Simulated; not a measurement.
# BeGa31P32: results and run times by method

The system is a supercell of composition BeGa31P32 with a charge of −1 per cell. A run at the HSE06 level (64 atoms, 1×1×1 shifted k mesh) needed 21 s, on one NVIDIA GB200 GPU and 8 threads of an Arm Neoverse V2. Every run below took under a minute.

Cell: 64 atoms, edges of 10.877 Å, angles of 90°, 20.11 Å³ per atom. Single points with forces, populations and analysis of states, computed with an electronic-structure code. Settings: a 1×1×1 shifted k mesh; no spin polarisation; symmetry off.

| Method | Basis | Gap (eV) | Largest force (eV/Å) | Wall time | Hardware |
| --- | --- | --- | --- | --- | --- |
| PBE | PAW, 420 eV | 2.03 | 0.104 | 6.2 s | 1 × NVIDIA H100 + 2 threads, AMD EPYC 7R13 (Zen 3) |
| r²SCAN | PAW, 500 eV | 2.36 | 0.153 | 13 s | 1 × NVIDIA H100 + 2 threads, AMD EPYC 7R13 (Zen 3) |
| HSE06 | PAW, 420 eV | 2.82 | 0.088 | 21 s | 1 × NVIDIA GB200 + 8 threads, Arm Neoverse V2 |

No ratio to PBE is drawn for r²SCAN or HSE06, since the runs differ in hardware or settings. From PBE to HSE06 the gap goes from 2.03 to 2.82 eV.

The HSE06 run was launched with `dft run in.yaml --threads 8 --pin off --max-ram 118750MiB --runs-dir r --events-out ev --progress --plain --backend cuda --devices 0, --max-vram 170GiB`.

Each time is the wall time of a single run on a host shared with other jobs, which makes it rough. Other jobs may have used the GPU too. The times of the program are those of a development build of December 2026. Gaps lie between the cell's highest filled and lowest empty level on the k mesh. Results belong to these settings; their convergence is not shown here.
